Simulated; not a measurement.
# The cost of calculations on Cs2F2

Cs2F2 has 4 atoms, and is taken here as neutral and with spin multiplicity 5, which need not be its ground state. A run at the CCSD(T)/def2-TZVPP level (134 basis functions) needed 71 s, on 4 threads of an Arm Neoverse V2, building on an earlier run. Every run below took under five minutes.

No bond of normal length joins Cs, Cs, F and F, which come within 4.41 Å. Single points, computed with an electronic-structure code. Settings: unrestricted; core potential; started from an earlier run. Each run used 4 threads of an Arm Neoverse V2.

| Method | Basis | Energy (hartree) | Correlation energy (hartree) | Wall time | Notes |
| --- | --- | --- | --- | --- | --- |
| LDA | def2-TZVP (120 functions) | −238.35766 | – | 2.7 s | no search from other starts |
| PBE-D4 | def2-TZVP (120 functions) | −239.64461 | – | 5.5 s | no search from other starts |
| B97M-V | def2-TZVP (120 functions) | −239.77548 | – | 35 s | no search from other starts |
| r²SCAN-D4 | def2-TZVP (120 functions) | −239.75630 | – | 21 s | no search from other starts |
| HF | def2-TZVP (120 functions) | −238.52931 | – | 1.6 s | no search from other starts |
| PBE0-D4 | def2-TZVP (120 functions) | −239.64221 | – | 13 s |  |
| ωB97X-V | def2-TZVP (120 functions) | −239.71581 | – | 29 s | no search from other starts |
| MP2 | def2-TZVP (120 functions) | −239.13716 | −0.60785 | 0.95 s | 2 frozen orbitals; no search from other starts |
| RPA@PBE | def2-TZVP (120 functions) | −239.50633 | −0.99979 | 11 s | 2 frozen orbitals; no search from other starts |
| CCSD(T) | def2-TZVPP (134 functions) | −239.27492 | −0.74560 | 71 s | 2 frozen orbitals; no search from other starts |

No ratio to PBE-D4/def2-TZVP is drawn for the higher levels, because of different settings or a start from an earlier run.

The CCSD(T)/def2-TZVPP run was launched with `dft run in.yaml --threads 4 --pin off --events-out ev --progress --plain --max-ram 3916MiB`.

Times are wall-clock times, each measured once on a host shared with other jobs, which makes it rough. The program was a development build of December 2026, and later builds may differ in speed. Unless noted, its times include a search for a lower state from other starts. Results belong to these settings; their convergence is not shown here.
